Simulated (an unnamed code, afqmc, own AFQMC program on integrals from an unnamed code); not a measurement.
What PBE cost for MoOCl

MoOCl has 3 atoms, and is taken here with a charge of +1 and with spin multiplicity 1.

Neighbour distances: Mo–Cl 2.34 Å, Mo–O 1.67 Å. Single points, computed with the unnamed code. Settings: core potential.

Method    Basis                       Energy (hartree)  Correlation energy (hartree)  Wall time  Hardware                                            Notes
PBE       def2-SVP (63 functions)     −602.88513        –                             11 s       1 thread, AMD EPYC 7R13 (Zen 3)                     unrestricted
r²SCAN    def2-SVP (63 functions)     −603.08540        –                             32 s       1 thread, AMD EPYC 7R13 (Zen 3)                     unrestricted
HF        def2-SVP (63 functions)     −601.39022        –                             7.0 s      1 thread, AMD EPYC 7R13 (Zen 3)                     unrestricted
B3LYP     def2-SVP (63 functions)     −603.14439        –                             4.8 s      1 thread, AMD EPYC 7R13 (Zen 3)                     unrestricted
PBE0      def2-SVP (63 functions)     −602.86231        –                             4.8 s      1 thread, AMD EPYC 7R13 (Zen 3)                     unrestricted
ωB97M-V   def2-SVP (63 functions)     −602.96673        –                             25 s       1 thread, AMD EPYC 7R13 (Zen 3)                     unrestricted
B2PLYP    def2-SVP (63 functions)     −602.73266        –                             9.0 s      1 thread, AMD EPYC 7R13 (Zen 3)                     10 frozen orbitals; unrestricted
RPA@PBE   def2-SVP (63 functions)     −602.06286        −0.72748                      15 s       1 thread, AMD EPYC 7R13 (Zen 3)                     10 frozen orbitals; unrestricted
CCSD(T)   def2-SVP (63 functions)     −601.86782        −0.51022                      6.0 s      1 thread, AMD EPYC 7R13 (Zen 3)                     10 frozen orbitals
CCSD(T)   def2-QZVPP (208 functions)  −602.35869        −0.69427                      15 s       1 × NVIDIA H100 + 1 thread, AMD EPYC 7R13 (Zen 3)   10 frozen orbitals
CCSDT(Q)  def2-SVP (63 functions)     −601.87199        −0.51438                      9.5 s      1 × NVIDIA H100 + 2 threads, AMD EPYC 7R13 (Zen 3)  10 frozen orbitals

No ratio to PBE/def2-SVP is drawn for the higher levels, because of different hardware or settings or searches for a lower state. ⟨S²⟩ of the unrestricted determinant reaches 1.08, against 0.00 for a pure spin state. CCSDT(Q)/def2-SVP lies 4.17 millihartree below CCSD(T)/def2-SVP.

The geometry is the same as above. Single point, computed with afqmc (an in-house AFQMC program). Settings: def2-TZVP (108 functions); 18 correlated electrons; integrals made beforehand. AFQMC/CISD (phaseless, with the CISD trial state; statistical error 0.46 millihartree) result: energy −602.26824 hartree.

The AFQMC/CISD/def2-TZVP run was launched with:
    afqmc ham --method phaseless --trial cisd --walkers 3800 --populations 20 --least-time 60 --time-step 0.005 --steps-per-block 50 --equilibration-blocks 40 --max-blocks 4000 --target-error 0.00026 --factor-cut 1e-05 --seed 8600 --release-times 0.24,0.6,1.2,1.8,2.6 --release-step 0.04 --release-every 4 --taylor-order 6

Each time is the wall time of a single run on a host shared with other jobs, which makes it rough. Other jobs may have used the GPU too. The unnamed code was a development build of December 2026, and later builds may differ in speed. Unless noted, its times include a search for a lower state from other starts. Results belong to these settings; their convergence is not shown here.
